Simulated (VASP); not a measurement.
# Timings for Ca3Mg13S16: PBEsol and HSE06

The system is a periodic cell of composition Ca3Mg13S16. A run at the HSE06 level (64 atoms, 1×1×1 k mesh) took 10 min in VASP, on one NVIDIA H100 GPU and 1 MPI rank on an AMD EPYC 7R13 (Zen 3).

Cell: 64 atoms, space group P1, edges of 10.552 Å, angles of 90°, 18.36 Å³ per atom. Single points with forces and stress, computed with VASP 6.6.1. Settings: plane waves to 520 eV with PAW (Ca_sv, Mg, S); no spin polarisation.

| Method | k mesh | Gap (eV) | Pressure (GPa) | Largest force (eV/Å) | Wall time | Hardware | Notes |
| --- | --- | --- | --- | --- | --- | --- | --- |
| PBEsol | 1×1×1 shifted | 3.41 | −0.1 | 0.058 | 28 min | 1 MPI rank, Intel Xeon Platinum 8481C (Sapphire Rapids) | symmetry off |
| HSE06 | 1×1×1 | 4.00 | 1.0 | 0.166 | 10 min | 1 × NVIDIA H100 + 1 MPI rank, AMD EPYC 7R13 (Zen 3) | PRECFOCK = Fast; also fields on a grid |

No cost ratio is given, since the runs differ in hardware and settings. The time of HSE06 includes a first step with PBE, which took 1.9 min.

Each step of the HSE06 run was launched with `mpirun -np 1 vasp_gam > vasp.out`.

Each time is the wall time of a single run on a host shared with other jobs, which makes it rough. Other jobs may have used the GPU too. Gaps are read on the k mesh, which can miss the band edges. The results hold for the settings shown, and need not be converged.
